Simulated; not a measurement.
# What HF and r²SCAN cost for C3H5BrO

C3H5BrO (SMILES BrC1COC1) has 10 atoms, and is taken here as neutral and with spin multiplicity 1. A run at the r²SCAN-D4/def2-SVP level (113 basis functions) finished in 1.6 s, on 2 threads of an Intel Xeon at 2.7 GHz. Every run below took under ten seconds.

Neighbour distances: C–Br 1.94 Å, C–O 1.43 Å, C–C 1.53 Å, C–H 1.09 Å. Single points, run with an electronic-structure code. Each one ran with 2 threads of an Intel Xeon at 2.7 GHz.

| Method | Basis | Energy (hartree) | Wall time | Notes |
| --- | --- | --- | --- | --- |
| r²SCAN-D4 | def2-SVP (113 functions) | −2766.08567 | 1.6 s | no search from other starts |
| HF | STO-3G (43 functions) | −2733.61975 | 0.30 s |  |

No ratio is drawn from the two times, since the runs differ in settings.

The r²SCAN-D4/def2-SVP run was launched with `dft run input.yaml --threads 2 --pin off --max-ram 4350MiB --events-out events.jsonl --progress --plain --runs-dir runs`.

Times are wall-clock times, each measured once on a host shared with other jobs, which makes it rough. The program was a development build of December 2026, and later builds may differ in speed. Unless noted, its times include a search for a lower state from other starts. Results belong to these settings; their convergence is not shown here.
